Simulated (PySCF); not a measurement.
# C6H9Cl at 3 levels of theory: results, times and hardware

C6H9Cl (SMILES CC1C(Cl)C12CC2) has 16 atoms, and is taken here as neutral and with spin multiplicity 1. An NMR calculation at the PBE0/pcSseg-1 level (171 basis functions) finished in 29 s in PySCF, on 1 thread of an Arm Neoverse V1. Every run below took under a minute.

Neighbour distances: C–Cl 1.76 Å, C–C 1.48 to 1.51 Å, C–H 1.08 to 1.09 Å. NMR calculations, run with PySCF 2.14.0 (with in-house routines). Settings: pcSseg-1 (171 functions); density fitting.

| Method | Mean C shielding (ppm) | Mean H shielding (ppm) | HOMO–LUMO gap (eV) | Wall time | Hardware | Notes |
| --- | --- | --- | --- | --- | --- | --- |
| PBE | 157.8 | 30.35 | 6.09 | 30 s | 1 thread, Arm Neoverse V1 |  |
| revPBE | 158.2 | 30.48 | 6.11 | 57 s | 1 thread, Intel Xeon at 2.7 GHz | also field gradients and fields on a grid |
| PBE0 | 164.2 | 30.45 | 8.45 | 29 s | 1 thread, Arm Neoverse V1 | also field gradients and fields on a grid |

No ratio to PBE is drawn for PBE0, since the runs differ in settings.

Times are wall-clock times, each measured once on a shared host, where other jobs can slow it. Results belong to these settings; their convergence is not shown here.
